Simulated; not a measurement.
# What r²SCAN and CCSD(T) cost for CuSiHBrCl

CuSiHBrCl (SMILES [Cl][Cu-][SiH+]Br) has 5 atoms, and is taken here as neutral and with spin multiplicity 1. A run at the CCSD(T)/def2-SVP level (104 basis functions) needed 12 s, on 1 thread of an AMD EPYC 9R45 (Zen 5).

Neighbour distances: Si–Br 2.22 Å, Cu–Cl 2.11 Å, Cu–Si 2.18 Å, Si–H 1.50 Å. Single points, run with an electronic-structure code. Each one ran with 1 thread of an AMD EPYC 9R45 (Zen 5).
- MP2 (def2-TZVPP, 210 functions; 24 frozen orbitals): 5.4 s; energy −4961.91541 hartree, correlation energy −1.46342 hartree
- CCSD(T) (def2-SVP, 104 functions; 24 frozen orbitals): 12 s; energy −4960.50992 hartree, correlation energy −0.86896 hartree

No ratio is drawn from the two times, since the runs differ in settings.

Another geometry was used too. Neighbour distances: Si–Br 2.25 Å, Cu–Cl 2.10 Å, Cu–Si 2.22 Å, Si–H 1.48 Å. Single point, run with an electronic-structure code. Settings: def2-SVP (104 functions); no search from other starts. r²SCAN-D4 took 1.8 s on 1 thread of an AMD EPYC 9R45 (Zen 5). Result: energy −4964.19311 hartree, HOMO–LUMO gap 1.64 eV.

The CCSD(T)/def2-SVP run was launched with `dft run input.yaml --threads 1 --pin off --max-ram 2610MiB --events-out events.jsonl --progress --plain --runs-dir runs`.

Times are wall-clock times, each measured once on a shared host, where other jobs can slow it. The times of the program are those of a development build of December 2026. Unless noted, its times include a search for a lower state from other starts. The results hold for the settings shown, and need not be converged.
